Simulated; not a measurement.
# Timings for C2HKO: HF and r²SCAN

C2HKO has 5 atoms, and is taken here as neutral and with spin multiplicity 1. A run at the r²SCAN-D4/def2-SVP level (71 basis functions) needed 2.6 s, on 2 threads of an Intel Xeon at 2.5 GHz (Skylake/Cascade Lake). Every run below took under ten seconds.

Neighbour distances include: K–O 2.16 Å, K–C 2.44 to 3.19 Å, C–O 1.40 to 1.68 Å, C–C 1.28 Å. Single points, computed with an electronic-structure code. Each one ran with 2 threads of an Intel Xeon at 2.5 GHz (Skylake/Cascade Lake).
- r²SCAN-D4 (def2-SVP, 71 functions; no search from other starts): 2.6 s; energy −751.50506 hartree
- HF (STO-3G, 29 functions): 0.41 s; energy −742.11442 hartree

No cost ratio is given, since the runs differ in settings.

The r²SCAN-D4/def2-SVP run was launched with `dft run input.yaml --threads 2 --pin off --max-ram 4350MiB --events-out events.jsonl --progress --plain --runs-dir runs`.

Each time is the wall time of a single run on a shared host, where other jobs can slow it. The program was a development build of December 2026, and later builds may differ in speed. Unless noted, its times include a search for a lower state from other starts. Results belong to these settings; their convergence is not shown here.
